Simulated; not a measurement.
# The cost of calculations on GeH5O2F

GeH5O2F has 9 atoms, and is taken here as neutral and with spin multiplicity 1. A geometry optimisation at the PBE0-D4/def2-SVP level (99 basis functions) finished in 38 s, on 2 threads of an Arm Neoverse V1.

Neighbour distances at the start: Ge–O 1.78 Å, Ge–H 1.53 to 1.54 Å, F–H 0.92 Å, O–H 0.96 Å. No bond of normal length joins GeH4O2 and HF, which come within 2.20 Å. Geometry optimisation, computed with an electronic-structure code. Settings: def2-SVP (99 functions). PBE0-D4 took 38 s on 2 threads of an Arm Neoverse V1. Result: energy −2329.37099 hartree, dipole 2.60 D.

Neighbour distances at the start: Ge–O 1.79 to 1.82 Å, Ge–H 1.54 to 1.56 Å, F–H 0.94 Å, O–H 0.97 to 0.98 Å. No bond of normal length joins GeH4O2 and HF, which come within 1.71 Å. Geometry optimisation, computed with an electronic-structure code. Settings: def2-SVP (99 functions). PBE-D4 took 29 s on 2 threads of an Arm Neoverse V1. Result: energy −2329.30899 hartree, dipole 4.63 D.

The PBE0-D4 run was launched with `dft run input.yaml --threads 2 --pin off --max-ram 3072MiB --backend cpu --events-out ev --progress --plain --runs-dir out`.

Times are wall-clock times, each measured once on a host shared with other jobs, which makes it rough. The times of the program are those of a development build of December 2026. Unless noted, its times include a search for a lower state from other starts. The results hold for the settings shown, and need not be converged.
